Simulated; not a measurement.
# What PBE and B2PLYP cost for C3H9Ga

C3H9Ga has 13 atoms, and is taken here with a charge of +1 and with spin multiplicity 2. A run at the B2PLYP/def2-mTZVP level (120 basis functions) finished in 16 s, on 4 threads of an Arm Neoverse V1. Every run below took under a minute.

Neighbour distances: Ga–C 1.99 Å, C–C 1.53 Å, Ga–H 1.58 Å, C–H 1.10 to 1.11 Å. Single points, computed with an electronic-structure code. Settings: unrestricted. Hardware for each run: 4 threads of an Arm Neoverse V1.
- PBE-D4 (def2-TZVP, 195 functions; no search from other starts; started from an earlier run): 3.9 s; energy −2043.81241 hartree
- r²SCAN-D4 (def2-TZVP, 195 functions; no search from other starts; started from an earlier run): 9.0 s; energy −2044.18658 hartree
- PBE0-D4 (def2-TZVP, 195 functions; no search from other starts; started from an earlier run): 7.0 s; energy −2043.87153 hartree
- B2PLYP (def2-mTZVP, 120 functions; 12 frozen orbitals; also forces): 16 s; energy −2043.71199 hartree

No ratio to PBE-D4/def2-TZVP is drawn for r²SCAN-D4/def2-TZVP, PBE0-D4/def2-TZVP or B2PLYP/def2-mTZVP, because of different settings or a start from an earlier run.

The B2PLYP/def2-mTZVP run was launched with `dft run in.yaml --threads 4 --pin off --events-out ev --progress --plain --max-ram 3916MiB`.

Each time is the wall time of a single run on a shared host, where other jobs can slow it. The times of the program are those of a development build of December 2026. Unless noted, its times include a search for a lower state from other starts. Results belong to these settings; their convergence is not shown here.
